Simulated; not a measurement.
# C3H8N at 12 levels of theory: results, times and hardware

C3H8N (SMILES CC[N]C) has 12 atoms, and is taken here as neutral and with spin multiplicity 2. A run at the CCSD(T)/def2-TZVPP level (236 basis functions) finished in 6.2 min, on 4 threads of an Intel Xeon Platinum 8559C (Emerald Rapids). Every run below took under ten minutes.

Neighbour distances: C–N 1.43 Å, C–C 1.51 Å, C–H 1.09 to 1.10 Å. Single points, computed with an electronic-structure code. Settings: unrestricted.

| Method | Basis | Energy (hartree) | Correlation energy (hartree) | Dipole (D) | Wall time | Hardware | Notes |
| --- | --- | --- | --- | --- | --- | --- | --- |
| BLYP-D4 | def2-TZVPP (236 functions) | −173.81375 | – | – | 1.6 s | 4 threads, Intel Xeon Platinum 8559C (Emerald Rapids) |  |
| revPBE-D4 | def2-TZVPP (236 functions) | −173.85879 | – | – | 1.6 s | 4 threads, Intel Xeon Platinum 8559C (Emerald Rapids) |  |
| B97M-V | def2-TZVPP (236 functions) | −173.88103 | – | – | 5.5 s | 4 threads, Intel Xeon Platinum 8559C (Emerald Rapids) |  |
| r²SCAN-D4 | def2-TZVPP (236 functions) | −173.78427 | – | 1.60 | 3.3 s | 4 threads, Intel Xeon Platinum 8559C (Emerald Rapids) | also forces |
| HF | 3-21G (52 functions) | −171.69899 | – | – | 1.0 s | 1 thread, Arm Neoverse V1 |  |
| BHLYP-D4 | def2-TZVPP (236 functions) | −173.78831 | – | – | 2.9 s | 4 threads, Intel Xeon Platinum 8559C (Emerald Rapids) |  |
| HSE06-D4 | def2-TZVPP (236 functions) | −173.67027 | – | – | 2.9 s | 4 threads, Intel Xeon Platinum 8559C (Emerald Rapids) |  |
| PBE0-D4 | def2-TZVPP (236 functions) | −173.68132 | – | – | 2.5 s | 4 threads, Intel Xeon Platinum 8559C (Emerald Rapids) |  |
| B2PLYP | def2-TZVPP (236 functions) | −173.72514 | – | – | 3.8 s | 4 threads, Intel Xeon Platinum 8559C (Emerald Rapids) | 4 frozen orbitals |
| MP2 | def2-QZVPP (468 functions) | −173.48829 | −0.74628 | – | 17 s | 4 threads, Intel Xeon Platinum 8559C (Emerald Rapids) | 4 frozen orbitals |
| RPA@PBE | def2-TZVPP (236 functions) | −173.89264 | −1.20498 | – | 4.3 s | 4 threads, Intel Xeon Platinum 8559C (Emerald Rapids) | 4 frozen orbitals |
| CCSD(T) | def2-TZVPP (236 functions) | −173.51293 | −0.77939 | – | 6.2 min | 4 threads, Intel Xeon Platinum 8559C (Emerald Rapids) | 4 frozen orbitals |

No ratio to BLYP-D4/def2-TZVPP is drawn for the higher levels, because of different settings or searches for a lower state.

The CCSD(T)/def2-TZVPP run was launched with `dft run in.yaml --threads 4 --pin off --events-out ev --progress --plain --max-ram 10444MiB`.

Times are wall-clock times, each measured once on a shared host, where other jobs can slow it. The program was a development build of December 2026, and later builds may differ in speed. Unless noted, its times include a search for a lower state from other starts. Results belong to these settings; their convergence is not shown here.
